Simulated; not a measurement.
# How long does PBE0 take for GaH3SO2?

GaH3SO2 (SMILES [OH][Ga]([OH])[SH]) has 7 atoms, and is taken here as neutral and with spin multiplicity 3, which need not be its ground state. A run at the PBE0/def2-TZVPD level (207 basis functions) needed 32 s, on 2 threads of an Arm Neoverse V1. Every run below took under a minute.

Neighbour distances: Ga–S 2.19 Å, Ga–O 1.77 to 1.78 Å, S–H 1.35 Å, O–H 0.96 Å. Single point, run with an electronic-structure code. Settings: def2-TZVPD (207 functions); unrestricted. PBE0 took 32 s on 2 threads of an Arm Neoverse V1. Result: energy −2474.74057 hartree.

Another geometry was used too. Neighbour distances: Ga–S 2.21 Å, Ga–O 1.77 to 1.78 Å, S–H 1.35 Å, O–H 0.96 to 0.97 Å. Single point, run with an electronic-structure code. Settings: def2-SVP (93 functions); unrestricted; no search from other starts. r²SCAN-D4 took 4.8 s on 2 threads of an Arm Neoverse V1. Result: energy −2474.60416 hartree.

The PBE0/def2-TZVPD run was launched with `dft run input.yaml --threads 2 --pin off --max-ram 5220MiB --events-out events.jsonl --progress --plain --runs-dir runs`.

Times are wall-clock times, each measured once on a shared host, where other jobs can slow it. The program was a development build of December 2026, and later builds may differ in speed. Unless noted, its times include a search for a lower state from other starts. Results belong to these settings; their convergence is not shown here.
